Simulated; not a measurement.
# CH4SiTe at 8 levels of theory: results, times and hardware

CH4SiTe has 7 atoms, and is taken here as neutral and with spin multiplicity 1. A run at the CCSD(T)/def2-TZVPP level (179 basis functions) took 19 s, on 2 threads of an Intel Xeon 6975P-C (Granite Rapids).

Neighbour distances include: Si–Te 2.46 Å, Si–C 1.70 Å, Te–H 1.66 Å, Si–H 1.48 Å. Single points, computed with an electronic-structure code. Settings: def2-TZVPP (179 functions); core potential. Each run used 2 threads of an Intel Xeon 6975P-C (Granite Rapids).

| Method | Energy (hartree) | Correlation energy (hartree) | HOMO–LUMO gap (eV) | Wall time | Notes |
| --- | --- | --- | --- | --- | --- |
| PBE-D4 | −597.81006 | – | – | 1.1 s |  |
| r²SCAN-D4 | −598.07098 | – | – | 1.9 s |  |
| B3LYP-D4 | −598.14108 | – | – | 1.4 s |  |
| PBE0-D4 | −597.85878 | – | 4.96 | 1.5 s |  |
| ωB97M-V | −597.93728 | – | – | 3.9 s |  |
| CCSD(T) | −596.89846 | −0.78524 | – | 19 s | 10 frozen orbitals |

At the same numerical settings on the same kind of machine, r²SCAN-D4 took about 1.9 times as long as PBE-D4, ωB97M-V about 3.7 times and CCSD(T) about 18 times.

Neighbour distances at the start include: Si–Te 2.49 Å, Si–C 1.72 Å, Te–H 1.68 Å, Si–H 1.50 Å. Geometry optimisations, computed with an electronic-structure code. Settings: def2-TZVP (142 functions); core potential.

| Method | Energy (hartree) | Correlation energy (hartree) | Dipole (D) | Wall time | Hardware |
| --- | --- | --- | --- | --- | --- |
| HF | −596.11234 | – | 1.33 | 2.0 min | 1 thread, Arm Neoverse N1 |
| MP2 | −596.85271 | −0.74123 | – | 90 s | 1 thread, Intel Xeon 6975P-C (Granite Rapids) |

No ratio is drawn from the two times, since the runs differ in hardware.

The CCSD(T)/def2-TZVPP run was launched with `dft run in.yaml --threads 2 --pin off --events-out ev --progress --plain --max-ram 4352MiB`.

Times are wall-clock times, each measured once on a host shared with other jobs, which makes it rough. The times of the program are those of a development build of December 2026. Unless noted, its times include a search for a lower state from other starts. The results hold for the settings shown, and need not be converged.
